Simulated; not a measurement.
# How long does r²SCAN take for AlSi2H2F?

AlSi2H2F (SMILES [F][AlH][SiH]=[Si]) has 6 atoms, and is taken here as neutral and with spin multiplicity 1. A run at the r²SCAN-D4/def2-SVP level (78 basis functions) finished in 5.7 s, on 1 thread of an AMD EPYC (Zen 3). Every run below took under ten seconds.

Neighbour distances include: Si–Si 2.21 Å, Al–Si 2.40 Å, Al–F 1.66 Å, Si–H 1.54 Å. Single points, computed with an electronic-structure code. Hardware for each run: 1 thread of an AMD EPYC (Zen 3).
- r²SCAN-D4 (def2-SVP, 78 functions; no search from other starts): 5.7 s; energy −921.97184 hartree
- HF (STO-3G, 34 functions): 0.71 s; energy −909.28521 hartree

No cost ratio is given, since the runs differ in settings.

The r²SCAN-D4/def2-SVP run was launched with `dft run input.yaml --threads 1 --pin off --max-ram 2610MiB --events-out events.jsonl --progress --plain --runs-dir runs`.

Each time is the wall time of a single run on a host shared with other jobs, which makes it rough. The program was a development build of December 2026, and later builds may differ in speed. Unless noted, its times include a search for a lower state from other starts. The results hold for the settings shown, and need not be converged.
